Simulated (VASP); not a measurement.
# The cost of calculations on CaCo2Si2

The system is a crystal of composition CaCo2Si2. A run at the r²SCAN level (5 atoms, 10×10×10 k mesh) finished in 8.7 min in VASP, with 1 MPI rank on an Intel Xeon. Every run below took under ten minutes.

Cell: 5 atoms, space group I4/mmm, edges of 3.870, 3.870 and 5.646 Å, angles of 110°, 110° and 90°, 14.79 Å³ per atom. Single points with forces and stress, run with VASP 6.6.1. Settings: a 10×10×10 k mesh; no spin polarisation. Hardware for each run: 1 MPI rank on an Intel Xeon.

| Method | Basis | Gap (eV) | Pressure (GPa) | Largest force (eV/Å) | Wall time |
| --- | --- | --- | --- | --- | --- |
| PBEsol | PAW (Ca_sv, Co, Si), 600 eV | none | −1.9 | 0.139 | 2.5 min |
| r²SCAN | PAW (Ca_sv, Co, Si), 660 eV | none | 0.0 | 0.001 | 8.7 min |

No cost ratio is given, since the runs differ in settings. The time of r²SCAN includes a first step with PBE, which took 2.5 min.

Each step of the r²SCAN run was launched with `mpirun -np 1 vasp_std > vasp.out`.

Each time is the wall time of a single run on a host shared with other jobs, which makes it rough. The results hold for the settings shown, and need not be converged.
